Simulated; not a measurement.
# Ca5Si3 at 7 levels of theory: results, times and hardware

Ca5Si3 has 8 atoms, and is taken here with a charge of +1 and with spin multiplicity 2. A run at the RPA@PBE/def2-TZVP level (291 basis functions) took 24 s, on 6 threads of an Intel Xeon at 2.7 GHz, building on an earlier run. Every run below took under five minutes.

Neighbour distances: Ca–Ca 3.45 to 3.77 Å, Ca–Si 2.79 to 3.00 Å, Si–Si 2.48 to 2.57 Å. Single points, run with an electronic-structure code. Settings: def2-TZVP (291 functions); unrestricted; no search from other starts; started from an earlier run. Each one ran with 6 threads of an Intel Xeon at 2.7 GHz.

| Method | Energy (hartree) | Correlation energy (hartree) | Wall time | Notes |
| --- | --- | --- | --- | --- |
| PBE-D4 | −4254.84117 | – | 13 s |  |
| B97M-V | −4255.28431 | – | 44 s |  |
| r²SCAN-D4 | −4256.09283 | – | 67 s |  |
| PBE0-D4 | −4255.12376 | – | 32 s | also forces |
| r²SCANh-D4 | −4256.08095 | – | 61 s |  |
| MP2 | −4251.85855 | −1.40313 | 55 s | 40 frozen orbitals |
| RPA@PBE | −4252.56995 | −2.25344 | 24 s | 40 frozen orbitals |

No ratio to PBE-D4 is drawn for the higher levels, because of different settings or a start from an earlier run. ⟨S²⟩ of the unrestricted determinant reaches 1.81, against 0.75 for a pure spin state.

The RPA@PBE run was launched with `dft run in.yaml --threads 6 --pin off --events-out ev --progress --plain --max-ram 7833MiB`.

Times are wall-clock times, each measured once on a shared host, where other jobs can slow it. The times of the program are those of a development build of December 2026. Results belong to these settings; their convergence is not shown here.
